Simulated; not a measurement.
# Timings for C2H5NOSi: LDA, CCSD(T) and more

C2H5NOSi (SMILES N=C=C(O)[SiH3]) has 10 atoms, and is taken here as neutral and with spin multiplicity 1. A run at the CCSD(T)/def2-TZVPP level (236 basis functions) took 51 s, on 4 threads of an Intel Xeon Platinum 8488C (Sapphire Rapids). Every run below took under a minute.

Neighbour distances include: Si–C 1.86 Å, C–O 1.39 Å, C–N 1.22 Å, C–C 1.32 Å. Single points, run with an electronic-structure code. Each run used 4 threads of an Intel Xeon Platinum 8488C (Sapphire Rapids).

| Method | Basis | Energy (hartree) | Correlation energy (hartree) | HOMO–LUMO gap (eV) | Dipole (D) | Wall time | Notes |
| --- | --- | --- | --- | --- | --- | --- | --- |
| LDA | def2-TZVPP (236 functions) | −495.84377 | – | 3.23 | – | 0.75 s |  |
| BLYP-D4 | def2-TZVPP (236 functions) | −498.67440 | – | 3.36 | – | 1.2 s |  |
| B97M-V | def2-TZVPP (236 functions) | −498.60859 | – | 3.97 | – | 3.7 s |  |
| r²SCAN-D4 | def2-TZVPP (236 functions) | −498.57446 | – | 3.78 | 2.35 | 2.2 s | also forces |
| HF | aug-cc-pVTZ (349 functions) | −496.91195 | – | – | 2.62 | 2.1 s | density fitting; also forces |
| HSE06-D4 | def2-TZVPP (236 functions) | −498.33910 | – | 4.81 | – | 1.8 s |  |
| PBE0-D4 | def2-TZVPP (236 functions) | −498.35643 | – | 5.59 | – | 1.5 s |  |
| ωB97X-V | def2-TZVPP (236 functions) | −498.59634 | – | 10.09 | – | 3.8 s |  |
| B2PLYP | def2-TZVPP (236 functions) | −498.43199 | – | – | – | 3.1 s | 9 frozen orbitals |
| MP2 | def2-QZVPP (448 functions) | −497.86480 | −0.93130 | – | – | 13 s | 9 frozen orbitals |
| RPA@PBE | def2-TZVPP (236 functions) | −498.26440 | −1.41228 | – | – | 2.8 s | 9 frozen orbitals |
| CCSD(T) | def2-TZVPP (236 functions) | −497.85715 | −0.94201 | – | – | 51 s | 9 frozen orbitals |

With matching settings and hardware, B2PLYP/def2-TZVPP took about 2.6 times as long as BLYP-D4/def2-TZVPP, RPA@PBE/def2-TZVPP about 2.3 times and CCSD(T)/def2-TZVPP about 42 times. No ratio to BLYP-D4/def2-TZVPP is drawn for r²SCAN-D4/def2-TZVPP or MP2/def2-QZVPP, since the runs differ in settings.

The CCSD(T)/def2-TZVPP run was launched with `dft run in.yaml --threads 4 --pin off --events-out ev --progress --plain --max-ram 10444MiB`.

Each time is the wall time of a single run on a shared host, where other jobs can slow it. The program was a development build of December 2026, and later builds may differ in speed. Unless noted, its times include a search for a lower state from other starts. The results hold for the settings shown, and need not be converged.
